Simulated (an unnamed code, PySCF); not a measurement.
# TiH2SOClF at 2 levels of theory: results, times and hardware

TiH2SOClF has 7 atoms, and is taken here with a charge of +1 and with spin multiplicity 2. A run at the CAM-B3LYP/6-31G** level (108 basis functions) needed 2.5 min in PySCF, on 1 thread of an Arm Neoverse V1.

Neighbour distances include: Ti–Cl 2.20 Å, Ti–S 2.28 Å, Ti–F 1.74 Å, Ti–O 1.76 Å. Single point, computed with PySCF 2.14.0. Settings: 6-31G** (108 functions); unrestricted. CAM-B3LYP took 2.5 min on 1 thread of an Arm Neoverse V1. Result: energy −1883.88682 hartree.

Another geometry was used too. Neighbour distances include: Ti–Cl 2.19 Å, Ti–S 2.23 Å, Ti–F 1.72 Å, Ti–O 1.69 Å. The geometry need not be a minimum. Single point with forces, run with the unnamed code. Settings: STO-3G (48 functions); restricted open-shell; ωB97X-V. Result: energy −1863.31835 hartree.

The CAM-B3LYP/6-31G** run was launched with `OMP_NUM_THREADS=1 python run.py`.

Times are wall-clock times, each measured once on a shared host, where other jobs can slow it. The results hold for the settings shown, and need not be converged.
